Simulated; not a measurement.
How long does CCSD(T) take for Si2NF?

Si2NF has 4 atoms, and is taken here as neutral and with spin multiplicity 1. A run at the CCSD(T)/def2-TZVPP level (146 basis functions) finished in 29 s, on 1 thread of an Arm Neoverse V2. Every run below took under a minute.

Neighbour distances: Si–F 1.64 Å, Si–N 1.58 to 1.72 Å. Single points, run with an electronic-structure code. Each one ran with 1 thread of an Arm Neoverse V2.

Method   Basis                       Energy (hartree)  Correlation energy (hartree)  HOMO–LUMO gap (eV)  Dipole (D)  Wall time  Notes
PBE0     def2-TZVPD (163 functions)  −733.30758        –                             4.33                3.31        5.4 s      also forces
CCSD(T)  def2-TZVPP (146 functions)  −732.57081        −0.68073                      –                   –           29 s       12 frozen orbitals

No cost ratio is given, since the runs differ in settings.

Another geometry was used too. Neighbour distances: Si–F 1.68 Å, Si–N 1.61 to 1.70 Å. Single point, run with an electronic-structure code. Settings: def2-SVP (64 functions); no search from other starts. r²SCAN-D4 took 1.7 s on 1 thread of an Arm Neoverse V2. Result: energy −733.17789 hartree, HOMO–LUMO gap 2.62 eV.

The CCSD(T)/def2-TZVPP run was launched with:
    dft run input.yaml --threads 1 --pin off --max-ram 2610MiB --events-out events.jsonl --progress --plain --runs-dir runs

Times are wall-clock times, each measured once on a host shared with other jobs, which makes it rough. The program was a development build of December 2026, and later builds may differ in speed. Unless noted, its times include a search for a lower state from other starts. The results hold for the settings shown, and need not be converged.
